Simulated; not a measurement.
# Timings for CHBTe: PBE, CCSD(T) and more

CHBTe has 4 atoms, and is taken here as neutral and with spin multiplicity 1. A run at the CCSD(T)/def2-TZVPP level (126 basis functions) needed 19 s, on 2 threads of an Arm Neoverse V1. Every run below took under a minute.

Neighbour distances: B–Te 2.03 Å, B–C 1.45 Å, Te–H 1.67 Å. Single points, computed with an electronic-structure code. Settings: def2-TZVPP (126 functions); core potential. Hardware for each run: 2 threads of an Arm Neoverse V1.

| Method | Energy (hartree) | Correlation energy (hartree) | HOMO–LUMO gap (eV) | Wall time | Notes |
| --- | --- | --- | --- | --- | --- |
| PBE-D4 | −331.28560 | – | – | 2.3 s |  |
| r²SCAN-D4 | −331.43921 | – | – | 4.3 s |  |
| B3LYP-D4 | −331.48108 | – | – | 1.8 s |  |
| PBE0-D4 | −331.30208 | – | 2.21 | 1.9 s |  |
| ωB97M-V | −331.32442 | – | – | 13 s |  |
| CCSD(T) | −330.64906 | −0.70068 | – | 19 s | 6 frozen orbitals |

At the same numerical settings on the same kind of machine, r²SCAN-D4 took about 1.9 times as long as PBE-D4, ωB97M-V about 5.7 times and CCSD(T) about 8.3 times.

The CCSD(T) run was launched with `dft run in.yaml --threads 2 --pin off --events-out ev --progress --plain --max-ram 4352MiB`.

Each time is the wall time of a single run on a host shared with other jobs, which makes it rough. The times of the program are those of a development build of December 2026. Unless noted, its times include a search for a lower state from other starts. The results hold for the settings shown, and need not be converged.
